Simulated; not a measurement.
# Timings for AlSi2H2F2: HF and r²SCAN

AlSi2H2F2 (SMILES [F][Al]([F])[SiH]=[SiH]) has 7 atoms, and is taken here as neutral and with spin multiplicity 2. A run at the r²SCAN-D4/def2-SVP level (92 basis functions) took 5.4 s, on 2 threads of an Intel Xeon Platinum 8259CL (Cascade Lake). Every run below took under ten seconds.

Neighbour distances: Si–Si 2.24 Å, Al–Si 2.41 Å, Al–F 1.67 Å, Si–H 1.51 Å. Single points, computed with an electronic-structure code. Settings: unrestricted. Each run used 2 threads of an Intel Xeon Platinum 8259CL (Cascade Lake).

| Method | Basis | Energy (hartree) | Wall time | Notes |
| --- | --- | --- | --- | --- |
| r²SCAN-D4 | def2-SVP (92 functions) | −1021.78030 | 5.4 s | no search from other starts |
| HF | STO-3G (39 functions) | −1007.42812 | 1.4 s |  |

No cost ratio is given, since the runs differ in settings.

The r²SCAN-D4/def2-SVP run was launched with `dft run input.yaml --threads 2 --pin off --max-ram 4350MiB --events-out events.jsonl --progress --plain --runs-dir runs`.

Times are wall-clock times, each measured once on a host shared with other jobs, which makes it rough. The times of the program are those of a development build of December 2026. Unless noted, its times include a search for a lower state from other starts. The results hold for the settings shown, and need not be converged.
